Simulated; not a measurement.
What HF and r²SCAN cost for SiN3H3

SiN3H3 (SMILES [NH][Si]1=[NH+]N1) has 7 atoms, and is taken here with a charge of +1 and with spin multiplicity 2. A run at the r²SCAN-D4/def2-SVP level (75 basis functions) finished in 7.2 s, on 1 thread of an AMD EPYC (Zen 3). Every run below took under ten seconds.

Neighbour distances: Si–N 1.59 to 1.76 Å, N–N 1.37 Å, N–H 1.01 to 1.02 Å. Single points, computed with an electronic-structure code. Settings: unrestricted. Each run used 1 thread of an AMD EPYC (Zen 3).

Method     Basis                    Energy (hartree)  Wall time  Notes
r²SCAN-D4  def2-SVP (75 functions)  −454.82801        7.2 s      no search from other starts
HF         STO-3G (27 functions)    −448.22784        3.6 s

No cost ratio is given, since the runs differ in settings. ⟨S²⟩ of the unrestricted determinant reaches 1.30, against 0.75 for a pure spin state.

The r²SCAN-D4/def2-SVP run was launched with:
    dft run input.yaml --threads 1 --pin off --max-ram 2610MiB --events-out events.jsonl --progress --plain --runs-dir runs

Each time is the wall time of a single run on a host shared with other jobs, which makes it rough. The program was a development build of December 2026, and later builds may differ in speed. Unless noted, its times include a search for a lower state from other starts. The results hold for the settings shown, and need not be converged.
